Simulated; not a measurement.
# Timings for C3H10OSn: HF and r²SCAN

C3H10OSn has 15 atoms, and is taken here as neutral and with spin multiplicity 1. A run at the r²SCAN-D4/def2-SVP level (132 basis functions) needed 3.3 s, on 2 threads of an Intel Xeon at 2.7 GHz.

Neighbour distances include: Sn–O 2.52 Å, Sn–C 2.27 Å, C–O 1.42 Å, C–C 1.52 Å. Single points, run with an electronic-structure code. Hardware for each run: 2 threads of an Intel Xeon at 2.7 GHz.
- r²SCAN-D4 (def2-SVP, 132 functions; no search from other starts; core potential): 3.3 s; energy −409.64603 hartree
- HF (STO-3G, 57 functions): 1.0 s; energy −6155.12998 hartree

No ratio is drawn from the two times, since the runs differ in settings.

The r²SCAN-D4/def2-SVP run was launched with `dft run input.yaml --threads 2 --pin off --max-ram 4350MiB --events-out events.jsonl --progress --plain --runs-dir runs`.

Each time is the wall time of a single run on a shared host, where other jobs can slow it. The times of the program are those of a development build of December 2026. Unless noted, its times include a search for a lower state from other starts. The results hold for the settings shown, and need not be converged.
